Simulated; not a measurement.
# The cost of calculations on Al16PO22

The system is a supercell of composition Al16PO22 with a charge of −1 per cell. A run at the HSE06 level (39 atoms, 1×1×1 shifted k mesh) finished in 8.0 s, on one NVIDIA H100 GPU and 4 threads of an AMD EPYC 7R13 (Zen 3). Every run below took under a minute.

Cell: 39 atoms, edges of 5.139, 10.279 and 10.279 Å, angles of 55.3°, 8.78 Å³ per atom. Single points with forces, populations and analysis of states, computed with an electronic-structure code. Settings: a 1×1×1 shifted k mesh; no spin polarisation; symmetry off.

| Method | Basis | Gap (eV) | Largest force (eV/Å) | Wall time | Hardware |
| --- | --- | --- | --- | --- | --- |
| r²SCAN | PAW, 500 eV | 4.31 | 0.163 | 13 s | 4 threads, AMD EPYC 7R13 (Zen 3) |
| HSE06 | PAW, 420 eV | 4.98 | 0.172 | 8.0 s | 1 × NVIDIA H100 + 4 threads, AMD EPYC 7R13 (Zen 3) |

No cost ratio is given, since the runs differ in hardware and settings.

The HSE06 run was launched with `dft run in.yaml --threads 4 --pin off --max-ram 42750MiB --runs-dir r --events-out ev --progress --plain --backend cuda --devices 0, --max-vram 37GiB`.

Times are wall-clock times, each measured once on a host shared with other jobs, which makes it rough. Other jobs may have used the GPU too. The program was a development build of December 2026, and later builds may differ in speed. Gaps lie between the cell's highest filled and lowest empty level on the k mesh. The 1×1×1 mesh is coarse, and a denser one would cost more. The results hold for the settings shown, and need not be converged.
